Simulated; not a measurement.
# The cost of calculations on Li18

Li18 has 18 atoms, and is taken here as neutral and with spin multiplicity 1. A run at the CCSD(T)/def2-SVP level (162 basis functions) finished in 43 s, on 4 threads of an Intel Xeon 6975P-C (Granite Rapids), building on an earlier run. Every run below took under a minute.

Neighbour distances: Li–Li 2.67 to 3.20 Å. Single points, computed with an electronic-structure code. Settings: no search from other starts; started from an earlier run. Each one ran with 4 threads of an Intel Xeon 6975P-C (Granite Rapids).

| Method | Basis | Energy (hartree) | Correlation energy (hartree) | HOMO–LUMO gap (eV) | Wall time | Notes |
| --- | --- | --- | --- | --- | --- | --- |
| BLYP | def2-TZVP (252 functions) | −135.31631 | – | 0.61 | 3.0 s |  |
| PBE | def2-TZVP (252 functions) | −135.05708 | – | 0.60 | 2.8 s |  |
| r²SCAN | def2-TZVP (252 functions) | −135.35169 | – | 0.68 | 5.5 s |  |
| B3LYP | def2-TZVP (252 functions) | −135.51484 | – | 1.30 | 3.7 s |  |
| PBE0 | def2-TZVP (252 functions) | −135.12354 | – | 1.46 | 5.5 s |  |
| MP2 | def2-TZVP (252 functions) | −134.94790 | −0.88073 | – | 3.8 s | no frozen orbitals |
| RPA@PBE | def2-TZVP (252 functions) | −135.78336 | −1.76519 | – | 9.0 s | no frozen orbitals |
| CCSD(T) | def2-SVP (162 functions) | −134.38809 | −0.45231 | – | 43 s | no frozen orbitals |

No ratio to PBE/def2-TZVP is drawn for the higher levels, because of different settings or a start from an earlier run.

The CCSD(T)/def2-SVP run was launched with `dft run in.yaml --threads 4 --pin off --events-out ev --progress --plain --max-ram 8704MiB`.

Times are wall-clock times, each measured once on a host shared with other jobs, which makes it rough. The program was a development build of December 2026, and later builds may differ in speed. Results belong to these settings; their convergence is not shown here.
